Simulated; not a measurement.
What r²SCAN and MP2 cost for BSi4H11

BSi4H11 (SMILES B[SiH2][SiH]([SiH3])[SiH3]) has 16 atoms, and is taken here as neutral and with spin multiplicity 1. A run at the MP2/def2-TZVPP level (353 basis functions) finished in 17 s, on 2 threads of an Intel Xeon Platinum 8259CL (Cascade Lake). Every run below took under a minute.

Neighbour distances: Si–Si 2.35 to 2.37 Å, B–Si 1.99 Å, Si–H 1.49 to 1.50 Å, B–H 1.21 Å. Single points, run with an electronic-structure code. Hardware for each run: 2 threads of an Intel Xeon Platinum 8259CL (Cascade Lake).

Method   Basis                       Energy (hartree)  Correlation energy (hartree)  Wall time  Notes
MP2      def2-TZVPP (353 functions)  −1187.43596       −0.60924                      17 s       21 frozen orbitals
CCSD(T)  def2-SVP (141 functions)    −1186.99937       −0.60834                      17 s       21 frozen orbitals

No ratio is drawn from the two times, since the runs differ in settings.

Another geometry was used too. Neighbour distances: Si–Si 2.33 to 2.37 Å, B–Si 1.93 Å, Si–H 1.46 to 1.49 Å, B–H 1.17 Å. Single point, computed with an electronic-structure code. Settings: def2-SVP (141 functions); no search from other starts. r²SCAN-D4 took 3.9 s on 2 threads of an Intel Xeon Platinum 8259CL (Cascade Lake). Result: energy −1188.86657 hartree, HOMO–LUMO gap 3.88 eV.

The MP2/def2-TZVPP run was launched with:
    dft run input.yaml --threads 2 --pin off --max-ram 5220MiB --events-out events.jsonl --progress --plain --runs-dir runs

Times are wall-clock times, each measured once on a shared host, where other jobs can slow it. The program was a development build of December 2026, and later builds may differ in speed. Unless noted, its times include a search for a lower state from other starts. Results belong to these settings; their convergence is not shown here.
